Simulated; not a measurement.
# Ge2SiH at 13 levels of theory: results, times and hardware

Ge2SiH has 4 atoms, and is taken here as neutral and with spin multiplicity 2. A run at the CCSDT(Q)/cc-pVDZ level (77 basis functions) needed 5.0 min, on 1 thread of an Arm Neoverse V2. Every run below took under ten minutes.

Neighbour distances: Ge–Si 2.23 to 2.31 Å, Ge–H 1.76 Å, Si–H 1.73 Å. Single points, run with an electronic-structure code. Settings: cc-pVDZ (77 functions). Each run used 1 thread of an Arm Neoverse V2.

| Method | Energy (hartree) | Correlation energy (hartree) | Wall time | Notes |
| --- | --- | --- | --- | --- |
| PBE | −4443.19664 | – | 11 s | unrestricted |
| revPBE | −4443.59570 | – | 12 s | unrestricted |
| r²SCAN | −4443.91167 | – | 30 s | unrestricted |
| HF | −4440.10144 | – | 21 s | unrestricted |
| B3LYP | −4444.07158 | – | 13 s | unrestricted |
| PBE0 | −4443.31611 | – | 12 s | unrestricted |
| ωB97M-V | −4443.70467 | – | 42 s | unrestricted |
| B2PLYP | −4442.99515 | – | 21 s | 33 frozen orbitals; unrestricted |
| MP2 | −4475.09758 | −0.21892 | 32 s | 33 frozen orbitals; unrestricted; scalar-relativistic |
| RPA@PBE | −4440.49143 | −0.45049 | 18 s | 33 frozen orbitals; unrestricted |
| SC-NEVPT2(9,9) | −4440.33017 | – | 32 s | frozen core; restricted open-shell |
| CCSD(T) | −4440.38251 | −0.28107 | 1.7 min | 33 frozen orbitals; unrestricted |
| CCSDT(Q) | −4440.38856 | −0.28712 | 5.0 min | 33 frozen orbitals; unrestricted |

No ratio to PBE is drawn for the higher levels, because of different settings or searches for a lower state. ⟨S²⟩ of the unrestricted determinant reaches 1.40, against 0.75 for a pure spin state. CCSDT(Q) lies 6.05 millihartree below CCSD(T). The T1 diagnostic reaches 0.089, so coupled cluster is less dependable here than usual.

The CCSDT(Q) run was launched with `dft run in.yaml --threads 1 --pin off --events-out ev --progress --plain --max-ram 2393MiB`.

Times are wall-clock times, each measured once on a host shared with other jobs, which makes it rough. The program was a development build of December 2026, and later builds may differ in speed. Unless noted, its times include a search for a lower state from other starts. The results hold for the settings shown, and need not be converged.
